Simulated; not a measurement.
The cost of calculations on Al9N8H24

Al9N8H24 has 41 atoms, and is taken here with a charge of −1 and with spin multiplicity 1. A run at the RPA@PBE/def2-SVP level (394 basis functions) needed 11 s, on one NVIDIA H100 GPU and 2 threads of an AMD EPYC 7R13 (Zen 3), building on an earlier run. Every run below took under a minute.

Neighbour distances: Al–N 1.89 to 2.01 Å, Al–H 1.60 to 1.64 Å, N–H 1.03 to 1.04 Å. Single points, computed with an electronic-structure code. Settings: no search from other starts. Each one ran with one NVIDIA H100 GPU and 2 threads of an AMD EPYC 7R13 (Zen 3).

Method     Basis                      Energy (hartree)  Correlation energy (hartree)  HOMO–LUMO gap (eV)  Wall time  Notes
PBE-D4     def2-SVP (394 functions)   −2632.42140       –                             4.22                8.0 s      started from an earlier run
r²SCAN-D4  def2-TZVP (725 functions)  −2635.01899       –                             4.63                11 s       density fitting; started from an earlier run
HF         STO-3G (145 functions)     −2596.03058       –                             17.30               8.5 s
PBE0-D4    def2-SVP (394 functions)   −2632.70501       –                             6.28                10 s       started from an earlier run
ωB97M-V    def2-TZVP (725 functions)  −2635.15427       –                             9.24                12 s       density fitting; started from an earlier run
B2PLYP     6-31++G** (486 functions)  −2633.55860       –                             –                   16 s       53 frozen orbitals; unrestricted; density fitting
MP2        def2-SVP (394 functions)   −2628.71983       −2.03956                      –                   8.5 s      53 frozen orbitals; started from an earlier run
RPA@PBE    def2-SVP (394 functions)   −2629.94113       −3.43371                      –                   11 s       53 frozen orbitals; started from an earlier run

No ratio to PBE-D4/def2-SVP is drawn for the higher levels, because of different settings or a start from an earlier run.

The RPA@PBE/def2-SVP run was launched with:
    dft run in.yaml --threads 2 --pin off --events-out ev --progress --plain --max-ram 32768MiB --backend cuda --devices 0, --max-vram 18GiB

Each time is the wall time of a single run on a shared host, where other jobs can slow it. Other jobs may have used the GPU too. The program was a development build of December 2026, and later builds may differ in speed. Results belong to these settings; their convergence is not shown here.
